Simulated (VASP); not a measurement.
# The cost of calculations on NpFe2

The system is a crystal of composition NpFe2. A run at the r²SCAN level (6 atoms, 6×6×6 k mesh) took 12 min in VASP, with 1 MPI rank on an Intel Xeon Platinum 8488C (Sapphire Rapids).

Cell: 6 atoms, space group Fd-3m, edges of 5.052 Å, angles of 60°, 15.19 Å³ per atom. Single point with populations, computed with VASP 6.6.1. Settings: plane waves to 540 eV with PAW (Fe, Np); an 8×8×8 k mesh; spin-polarised. PBE+U (U = 4 eV on Np) took 13 min with 4 MPI ranks on an Intel Xeon 6975P-C (Granite Rapids). Result: no gap, pressure −7.6 GPa.

Another cell: 6 atoms, space group Fd-3m, edges of 5.130 Å, angles of 60°, 15.91 Å³ per atom. Single point, run with VASP 6.6.1. Settings: plane waves to 800 eV with PAW (Fe, Np); a 6×6×6 k mesh; no spin polarisation. r²SCAN took 12 min with 1 MPI rank on an Intel Xeon Platinum 8488C (Sapphire Rapids). Result: no gap, pressure −29.2 GPa.

The time of r²SCAN includes a first step with PBE, which took 5.2 min.

Each step of the r²SCAN run was launched with `mpirun -np 1 vasp_std > vasp.out`.

Each time is the wall time of a single run on a shared host, where other jobs can slow it. Some runs may not have reached the lowest state. Results belong to these settings; their convergence is not shown here.
